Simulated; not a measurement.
# SnGeC2 at 2 levels of theory: results, times and hardware

The system is a periodic cell of composition SnGeC2. A run at the HSE06 level (64 atoms, 1×1×1 shifted k mesh) took 28 s, on one NVIDIA GB300 GPU and 8 threads of an Arm Neoverse V2.

Cell: 64 atoms, space group P1, edges of 9.600 Å, angles of 90°, 13.82 Å³ per atom. Single point with forces, populations and analysis of states, computed with an electronic-structure code. Settings: plane waves to 420 eV with PAW; a 1×1×1 shifted k mesh; no spin polarisation; symmetry off. HSE06 took 28 s on one NVIDIA GB300 GPU and 8 threads of an Arm Neoverse V2. Result: largest force 0.096 eV/Å.

At one k point in this cell, the results of HSE06 may be off.

Starting cell: 64 atoms, space group P1, edges of 9.599 Å, angles of 90°, 13.82 Å³ per atom. Relaxation of the atoms and part of the cell, computed with an electronic-structure code. Further output: populations. Settings: plane waves to 420 eV with PAW; a 1×1×1 shifted k mesh; no spin polarisation; symmetry off. PBEsol took 11 s on one NVIDIA GB300 GPU and 8 threads of an Arm Neoverse V2. Result: relaxed volume 13.82 Å³/atom, gap 2.15 eV.

The HSE06 run was launched with `dft run in.yaml --threads 8 --pin off --max-ram 118750MiB --runs-dir r --events-out ev --progress --plain --backend cuda --devices 0,`.

Each time is the wall time of a single run on a host shared with other jobs, which makes it rough. Other jobs may have used the GPU too. The program was a development build of December 2026, and later builds may differ in speed. Gaps are read on the k mesh, which can miss the band edges. The results hold for the settings shown, and need not be converged.
